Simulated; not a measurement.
# The cost of calculations on H3Se

H3Se has 4 atoms, and is taken here as neutral and with spin multiplicity 2. A run at the CCSDT(Q)/aug-cc-pVDZ level (63 basis functions) took 44 s, on 1 thread of an Arm Neoverse V1. Every run below took under a minute.

Neighbour distances: Se–H 1.46 to 1.80 Å. Single points, run with an electronic-structure code. Settings: aug-cc-pVDZ (63 functions); unrestricted. Each one ran with 1 thread of an Arm Neoverse V1.

| Method | Energy (hartree) | Correlation energy (hartree) | Dipole (D) | Wall time | Notes |
| --- | --- | --- | --- | --- | --- |
| PBE | −2402.84689 | – | – | 3.1 s |  |
| B97M-V | −2402.76583 | – | – | 13 s |  |
| r²SCAN | −2403.19954 | – | 0.52 | 3.5 s | also forces |
| HF | −2401.43923 | – | – | 0.87 s |  |
| B3LYP | −2403.25188 | – | – | 2.6 s |  |
| r²SCAN0 | −2403.18969 | – | – | 4.0 s |  |
| ωB97M-V | −2403.05036 | – | 0.48 | 8.5 s | also forces |
| B2PLYP | −2402.77419 | – | – | 2.7 s | 14 frozen orbitals |
| RPA@PBE | −2401.70503 | −0.28935 | – | 4.9 s | 14 frozen orbitals |
| CCSD(T) | −2401.61787 | −0.17864 | – | 7.0 s | 14 frozen orbitals; also forces |
| CCSDT(Q) | −2401.61917 | −0.17994 | – | 44 s | 14 frozen orbitals |

No ratio to PBE is drawn for the higher levels, because of different settings or searches for a lower state. CCSDT(Q) lies 1.30 millihartree below CCSD(T).

The CCSDT(Q) run was launched with `dft run in.yaml --threads 1 --pin off --events-out ev --progress --plain --max-ram 2393MiB`.

Each time is the wall time of a single run on a host shared with other jobs, which makes it rough. The program was a development build of December 2026, and later builds may differ in speed. Unless noted, its times include a search for a lower state from other starts. The results hold for the settings shown, and need not be converged.
